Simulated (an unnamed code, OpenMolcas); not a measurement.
How long does CCSDT(Q) take for SiNH3?

SiNH3 has 5 atoms, and is taken here as neutral and with spin multiplicity 3, which need not be its ground state. A run at the CCSDT(Q)/cc-pVDZ level (47 basis functions) took 8.5 s in the unnamed code, on one NVIDIA H100 GPU and 2 threads of an AMD EPYC 7R13 (Zen 3).

Neighbour distances: Si–N 1.71 Å, Si–H 1.53 Å, N–H 1.01 Å. Single points, computed with the unnamed code. Settings: cc-pVDZ (47 functions); unrestricted.

Method    Energy (hartree)  Correlation energy (hartree)  Dipole (D)  Wall time  Hardware                                            Notes
PBE       −345.71523        –                             –           1.9 s      1 thread, AMD EPYC 7R13 (Zen 3)
r²SCAN    −345.88079        –                             1.42        2.2 s      1 thread, AMD EPYC 7R13 (Zen 3)                     also forces
HF        −345.04289        –                             –           0.42 s     1 thread, AMD EPYC 7R13 (Zen 3)
B3LYP     −345.95344        –                             –           1.2 s      1 thread, AMD EPYC 7R13 (Zen 3)
PBE0      −345.74971        –                             1.38        1.4 s      1 thread, AMD EPYC 7R13 (Zen 3)                     also forces
r²SCANh   −345.87678        –                             –           2.0 s      1 thread, AMD EPYC 7R13 (Zen 3)
B2PLYP    −345.74698        –                             –           1.6 s      1 thread, AMD EPYC 7R13 (Zen 3)                     6 frozen orbitals
RPA@PBE   −345.44331        −0.42073                      –           2.5 s      1 thread, AMD EPYC 7R13 (Zen 3)                     6 frozen orbitals
CCSD(T)   −345.31458        −0.27169                      –           4.9 s      1 thread, AMD EPYC 7R13 (Zen 3)                     6 frozen orbitals; also forces
CCSDT(Q)  −345.31589        −0.27300                      –           8.5 s      1 × NVIDIA H100 + 2 threads, AMD EPYC 7R13 (Zen 3)  6 frozen orbitals

No ratio to PBE is drawn for the higher levels, because of different hardware or settings or searches for a lower state. CCSDT(Q) lies 1.31 millihartree below CCSD(T).

Another geometry was used too. Neighbour distances: Si–N 1.71 Å, Si–H 1.49 Å, N–H 1.01 Å. Single points, computed with OpenMolcas 26.06. Settings: STO-3G (17 functions). Each run used 1 thread of an Arm Neoverse V2.

Method   Energy (hartree)  Dipole (D)  Notes
PBE      −341.55232        0.90        unrestricted
r²SCAN   −341.74198        0.99        unrestricted
HF       −340.95280        1.51        unrestricted
B3LYP    −341.78910        0.96        unrestricted
CCSD(T)  −341.03952        –           6 frozen orbitals; restricted open-shell

The CCSDT(Q)/cc-pVDZ run was launched with:
    dft run in.yaml --threads 2 --pin off --events-out ev --progress --plain --max-ram 24576MiB --backend cuda --devices 0, --max-vram 18GiB

Each time is the wall time of a single run on a shared host, where other jobs can slow it. Other jobs may have used the GPU too. The unnamed code was a development build of December 2026, and later builds may differ in speed. Unless noted, its times include a search for a lower state from other starts. Results belong to these settings; their convergence is not shown here.
